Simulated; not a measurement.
# Mo32S65 at 3 levels of theory: results, times and hardware

The system is a supercell of composition Mo32S65. A run at the HSE06 level (97 atoms, 1×1×1 shifted k mesh) took 37 s, on one NVIDIA H100 GPU and 4 threads of an AMD EPYC 7R13 (Zen 3), building on an earlier run. Every run below took under a minute.

Cell: 97 atoms, edges of 12.489, 12.489 and 12.083 Å, angles of 90°, 90° and 120°, 16.83 Å³ per atom. Single points with forces, computed with an electronic-structure code. Settings: no spin polarisation. Each run used one NVIDIA H100 GPU and 4 threads of an AMD EPYC 7R13 (Zen 3).
- PBE (plane waves to 420 eV with PAW (an earlier set); 2×2×2 shifted mesh; started from an earlier run; also populations and analysis of states): 13 s; gap 0.83 eV, largest force 0.044 eV/Å
- r²SCAN (plane waves to 500 eV with PAW (an earlier set); 1×1×1 shifted mesh): 6.0 s; gap 1.04 eV, largest force 0.400 eV/Å
- HSE06 (plane waves to 420 eV with PAW (an earlier set); 1×1×1 shifted mesh; started from an earlier run; also populations and analysis of states): 37 s; gap 1.53 eV, largest force 0.603 eV/Å

No ratio to PBE is drawn for r²SCAN or HSE06, since the runs differ in settings.

Times are wall-clock times, each measured once on a shared host, where other jobs can slow it. Other jobs may have used the GPU too. The program was a development build of December 2026, and later builds may differ in speed. Gaps lie between the cell's highest filled and lowest empty level on the k mesh. The results hold for the settings shown, and need not be converged.
